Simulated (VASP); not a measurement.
# The cost of calculations on VAgOF4

The system is a periodic cell of composition VAgOF4. A run at the r²SCAN level (28 atoms, 4×5×2 k mesh) needed 11 min in VASP, on one NVIDIA H100 GPU and 4 MPI ranks on an AMD EPYC 7R13 (Zen 3).

Cell: 28 atoms, space group P2_1/c, edges of 5.735, 5.185 and 14.096 Å, angles of 90°, 99.6° and 90°, 14.76 Å³ per atom. Single points with forces, stress and field gradients, run with VASP 6.6.1. Settings: a 4×5×2 k mesh; no spin polarisation. Hardware for each run: one NVIDIA H100 GPU and 4 MPI ranks on an AMD EPYC 7R13 (Zen 3).

| Method | Basis | Gap (eV) | Pressure (GPa) | Largest force (eV/Å) | Wall time | Notes |
| --- | --- | --- | --- | --- | --- | --- |
| PBE+U | PAW (Ag, F, O, V_sv), 520 eV | 1.74 | −2.2 | 0.848 | 6.1 min | U = 1 eV on Ag |
| r²SCAN | PAW (Ag, F, O, V_sv), 580 eV | 1.68 | −6.3 | 1.223 | 11 min |  |

No ratio is drawn from the two times, since the runs differ in settings. The forces show that the atoms are well away from equilibrium. The time of r²SCAN includes a first step with PBE, which took 6.4 min. A busy host probably lengthened the runs of PBE+U and r²SCAN.

Each step of the r²SCAN run was launched with `mpirun -np 4 vasp_std > vasp.out`.

Times are wall-clock times, each measured once on a host shared with other jobs, which makes it rough. Other jobs may have used the GPU too. Gaps are read on the k mesh, which can miss the band edges. Results belong to these settings; their convergence is not shown here.
